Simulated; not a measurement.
# The cost of calculations on CrZn16Si15P32

The system is a supercell of composition CrZn16Si15P32. A run at the HSE06 level (64 atoms, 1×1×1 shifted k mesh) needed 24 s, on one NVIDIA GB200 GPU and 8 threads of an Arm Neoverse V2. Every run below took under a minute.

Cell: 64 atoms, edges of 10.705, 10.705 and 10.445 Å, angles of 90°, 18.70 Å³ per atom. Single point with forces, populations and analysis of states, run with an electronic-structure code. Settings: plane waves to 420 eV with PAW; a 1×1×1 shifted k mesh; no spin polarisation; symmetry off. HSE06 took 24 s on one NVIDIA GB200 GPU and 8 threads of an Arm Neoverse V2. Result: gap 1.62 eV, largest force 0.496 eV/Å.

Starting cell: 64 atoms, edges of 10.705, 10.705 and 10.445 Å, angles of 90°, 18.70 Å³ per atom. Its atoms' positions may differ from those above. Relaxation of the atoms, run with an electronic-structure code. Further output: populations. Settings: plane waves to 420 eV with PAW; a 1×1×1 shifted k mesh; spin-polarised; symmetry off. PBEsol took 9.6 s on one NVIDIA GB200 GPU and 8 threads of an Arm Neoverse V2. Result: gap 0.86 eV, net moment 2.00 μB.

The HSE06 run was launched with `dft run in.yaml --threads 8 --pin off --max-ram 118750MiB --runs-dir r --events-out ev --progress --plain --backend cuda --devices 0, --max-vram 170GiB`.

Each time is the wall time of a single run on a shared host, where other jobs can slow it. Other jobs may have used the GPU too. The program was a development build of December 2026, and later builds may differ in speed. With spin, its times can include a search for a lower state. Gaps lie between the cell's highest filled and lowest empty level on the k mesh. Results belong to these settings; their convergence is not shown here.
